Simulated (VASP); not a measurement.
# BaAs: results and run times by method

The system is a crystal of composition BaAs. A run at the r²SCAN level (2 atoms, 7×7×7 k mesh) needed 39 s in VASP, with 1 MPI rank on an Intel Xeon 6975P-C (Granite Rapids). Every run below took under five minutes.

Cell: 2 atoms, space group Pm-3m, edges of 4.025 Å, angles of 90°, 32.59 Å³ per atom. Single points, computed with VASP 6.6.1. Settings: plane waves to 520 eV with PAW (As, Ba_sv).

| Method | k mesh | Gap (eV) | Pressure (GPa) | Wall time | Hardware | Notes |
| --- | --- | --- | --- | --- | --- | --- |
| PBE | 4×4×4 | none | 0.6 | 4.5 s | 1 MPI rank, Intel Xeon Platinum 8481C (Sapphire Rapids) | no spin polarisation |
| PBEsol+SOC | 6×6×6 | – | −1.7 | 31 s | 1 MPI rank, Intel Xeon 6975P-C (Granite Rapids) | noncollinear spin; also populations |
| r²SCAN | 7×7×7 | none | 0.1 | 39 s | 1 MPI rank, Intel Xeon 6975P-C (Granite Rapids) | no spin polarisation |

No ratio to PBE is drawn for r²SCAN, since the runs differ in hardware and settings. A busy host probably lengthened the runs of PBEsol+SOC and r²SCAN.

The starting cell is the same as above. Relaxation of cell and atoms, run with VASP 6.6.1. Settings: plane waves to 600 eV with PAW (As, Ba_sv); a 7×7×7 k mesh; no spin polarisation. LAK took 2.8 min with 1 MPI rank on an Intel Xeon 6975P-C (Granite Rapids). Result: relaxed volume 34.20 Å³/atom, no gap.

A busy host probably lengthened the run of LAK.

The r²SCAN run was launched with `mpirun -np 1 vasp_std > vasp.out`.

Times are wall-clock times, each measured once on a host shared with other jobs, which makes it rough. Results belong to these settings; their convergence is not shown here.
